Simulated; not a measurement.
# Timings for MoSn2: PBE and r²SCAN

The system is a crystal of composition MoSn2. A run at the r²SCAN level (3 atoms, 12×12×6 k mesh) needed 75 s, on 1 thread of an AMD EPYC (Zen 3). Every run below took under five minutes.

Starting cell: 3 atoms, space group P4/mmm, edges of 4.297, 4.297 and 4.369 Å, angles of 90°, 26.89 Å³ per atom. Relaxation of cell and atoms, run with an electronic-structure code. Settings: plane waves to 420 eV with PAW; a 5×5×5 k mesh; no spin polarisation. PBE took 67 s on 1 thread of an AMD EPYC (Zen 3). Result: relaxed volume 23.74 Å³/atom, no gap.

Another cell: 3 atoms, space group P4/mmm, edges of 3.292, 3.292 and 6.215 Å, angles of 90°, 22.45 Å³ per atom. Single point with forces and stress, computed with an electronic-structure code. Settings: plane waves to 500 eV with PAW; a 12×12×6 k mesh; no spin polarisation. r²SCAN took 75 s on 1 thread of an AMD EPYC (Zen 3). Result: no gap, pressure −2.4 GPa, largest force 0.074 eV/Å.

The r²SCAN run was launched with `dft run input.yaml --threads 1 --pin off --max-ram 2560MiB --backend cpu --events-out ev --progress --plain --runs-dir out`.

Times are wall-clock times, each measured once on a shared host, where other jobs can slow it. The program was a development build of December 2026, and later builds may differ in speed. The results hold for the settings shown, and need not be converged.
